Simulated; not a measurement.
# What HF and r²SCAN cost for CH2FGaIn

CH2FGaIn (SMILES [CH2][In].[F][Ga]) has 6 atoms, and is taken here as neutral and with spin multiplicity 2. A run at the r²SCAN-D4/def2-SVP level (96 basis functions) finished in 4.5 s, on 2 threads of an Arm Neoverse V2.

Neighbour distances: In–C 2.28 Å, Ga–F 1.83 Å, C–H 1.10 Å. No bond of normal length joins CH2In and GaF, which come within 3.14 Å. Single points, run with an electronic-structure code. Settings: unrestricted. Each one ran with 2 threads of an Arm Neoverse V2.

| Method | Basis | Energy (hartree) | Wall time | Notes |
| --- | --- | --- | --- | --- |
| r²SCAN-D4 | def2-SVP (96 functions) | −2253.75885 | 4.5 s | no search from other starts; core potential |
| HF | STO-3G (57 functions) | −7720.35670 | 25 s |  |

No ratio is drawn from the two times, since the runs differ in settings. ⟨S²⟩ of the unrestricted determinant reaches 1.89, against 0.75 for a pure spin state.

The r²SCAN-D4/def2-SVP run was launched with `dft run input.yaml --threads 2 --pin off --max-ram 4350MiB --events-out events.jsonl --progress --plain --runs-dir runs`.

Each time is the wall time of a single run on a host shared with other jobs, which makes it rough. The program was a development build of December 2026, and later builds may differ in speed. Unless noted, its times include a search for a lower state from other starts. The results hold for the settings shown, and need not be converged.
